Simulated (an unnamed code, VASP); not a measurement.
# What r²SCAN cost for Tl4BrCl3

The system is a crystal of composition Tl4BrCl3. A relaxation of cell and atoms at the r²SCAN+rVV10 level (8 atoms, 6×4×4 k mesh) needed 4.6 min in the unnamed code, on 4 threads of an Intel Xeon at 2.5 GHz (Skylake/Cascade Lake).

Starting cell: 8 atoms, space group Amm2, edges of 5.010, 8.688 and 8.688 Å, angles of 70.9°, 90° and 90°, 44.66 Å³ per atom. Relaxation of cell and atoms, run with the unnamed code. Settings: plane waves to 500 eV with PAW; a 6×4×4 k mesh; no spin polarisation. r²SCAN+rVV10 took 4.6 min on 4 threads of an Intel Xeon at 2.5 GHz (Skylake/Cascade Lake). Result: relaxed volume 45.18 Å³/atom, gap 3.13 eV.

The cell is the same as at the start above. Single point with forces and stress, computed with VASP 6.6.1. Settings: plane waves to 500 eV with PAW (Br, Cl, Tl_d); a 6×4×4 k mesh; no spin polarisation. PBEsol result: gap 2.87 eV, pressure 0.0 GPa.

The r²SCAN+rVV10 run was launched with `dft run input.yaml --threads 4 --pin off --max-ram 4608MiB --backend cpu --events-out ev --progress --plain --runs-dir out`.

Each time is the wall time of a single run on a host shared with other jobs, which makes it rough. The times of the unnamed code are those of a development build of December 2026. Gaps are read on the k mesh, which can miss the band edges. The results hold for the settings shown, and need not be converged.
